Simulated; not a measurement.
# What PBE and RPA@PBE cost for Mg7Al3

Mg7Al3 has 10 atoms, and is taken here with a charge of +1 and with spin multiplicity 1. A run at the RPA@PBE/def2-TZVP level (335 basis functions) finished in 2.1 min, on 4 threads of an Arm Neoverse V1, building on an earlier run. Every run below took under five minutes.

Neighbour distances: Al–Al 2.72 to 2.73 Å, Mg–Al 2.73 to 3.20 Å, Mg–Mg 2.89 to 3.34 Å. Single points, run with an electronic-structure code. Settings: def2-TZVP (335 functions); no search from other starts; started from an earlier run. Hardware for each run: 4 threads of an Arm Neoverse V1.

| Method | Energy (hartree) | Correlation energy (hartree) | HOMO–LUMO gap (eV) | Wall time | Notes |
| --- | --- | --- | --- | --- | --- |
| PBE-D4 | −2126.53304 | – | 0.43 | 14 s | also forces |
| B97M-V | −2127.28043 | – | 0.55 | 39 s |  |
| r²SCAN-D4 | −2127.49220 | – | 0.57 | 24 s |  |
| CAM-B3LYP-D4 | −2127.66023 | – | 2.89 | 29 s |  |
| PBE0-D4 | −2126.70474 | – | 1.42 | 32 s |  |
| PBE-QIDH | −2126.17488 | – | – | 40 s | 22 frozen orbitals |
| MP2 | −2124.53012 | −1.73128 | – | 26 s | 22 frozen orbitals |
| RPA@PBE | −2125.31982 | −2.60214 | – | 2.1 min | 22 frozen orbitals |

No ratio to PBE-D4 is drawn for the higher levels, since the runs differ in settings.

The RPA@PBE run was launched with `dft run in.yaml --threads 4 --pin off --events-out ev --progress --plain --max-ram 4787MiB`.

Each time is the wall time of a single run on a host shared with other jobs, which makes it rough. The times of the program are those of a development build of December 2026. Results belong to these settings; their convergence is not shown here.
